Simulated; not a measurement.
# C3H5GaMg at 2 levels of theory: results, times and hardware

C3H5GaMg has 10 atoms, and is taken here as neutral and with spin multiplicity 1. A run at the r²SCAN-D4/def2-SVP level (117 basis functions) took 4.5 s, on 2 threads of an Intel Xeon at 2.5 GHz (Skylake/Cascade Lake). Every run below took under ten seconds.

Neighbour distances include: Mg–Ga 2.77 Å, Ga–C 2.06 Å, Mg–C 2.10 Å, C–C 1.50 to 1.52 Å. Single points, run with an electronic-structure code. Each run used 2 threads of an Intel Xeon at 2.5 GHz (Skylake/Cascade Lake).
- r²SCAN-D4 (def2-SVP, 117 functions; no search from other starts): 4.5 s; energy −2241.65365 hartree, HOMO–LUMO gap 2.57 eV
- HF (STO-3G, 47 functions): 2.8 s; energy −2212.96863 hartree

No ratio is drawn from the two times, since the runs differ in settings.

The r²SCAN-D4/def2-SVP run was launched with `dft run input.yaml --threads 2 --pin off --max-ram 4350MiB --events-out events.jsonl --progress --plain --runs-dir runs`.

Times are wall-clock times, each measured once on a shared host, where other jobs can slow it. The times of the program are those of a development build of December 2026. Unless noted, its times include a search for a lower state from other starts. Results belong to these settings; their convergence is not shown here.
